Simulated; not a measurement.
# The cost of calculations on C13H30Si13

C13H30Si13 has 56 atoms, and is taken here as neutral and with spin multiplicity 3, which need not be its ground state. A run at the PBE0-D4/def2-SVP level (566 basis functions) needed 12 s, on one NVIDIA H100 GPU and 2 threads of an AMD EPYC 7R13 (Zen 3). Every run below took under a minute.

Neighbour distances include: Si–Si 2.32 to 2.36 Å, Si–C 1.90 to 1.93 Å, C–C 1.52 to 1.60 Å, Si–H 1.50 to 1.51 Å. Single points, run with an electronic-structure code. Settings: def2-SVP (566 functions); unrestricted; no search from other starts; density fitting. Each run used one NVIDIA H100 GPU and 2 threads of an AMD EPYC 7R13 (Zen 3).
- PBE-D4 (started from an earlier run): 14 s; energy −4272.87129 hartree
- PBE0-D4: 12 s; energy −4273.32351 hartree

No ratio is drawn from the two times, since the runs differ in settings.

The PBE0-D4 run was launched with `dft run in.yaml --threads 2 --pin off --events-out ev --progress --plain --max-ram 32768MiB --backend cuda --devices 0, --max-vram 18GiB`.

Times are wall-clock times, each measured once on a host shared with other jobs, which makes it rough. Other jobs may have used the GPU too. The program was a development build of December 2026, and later builds may differ in speed. Results belong to these settings; their convergence is not shown here.
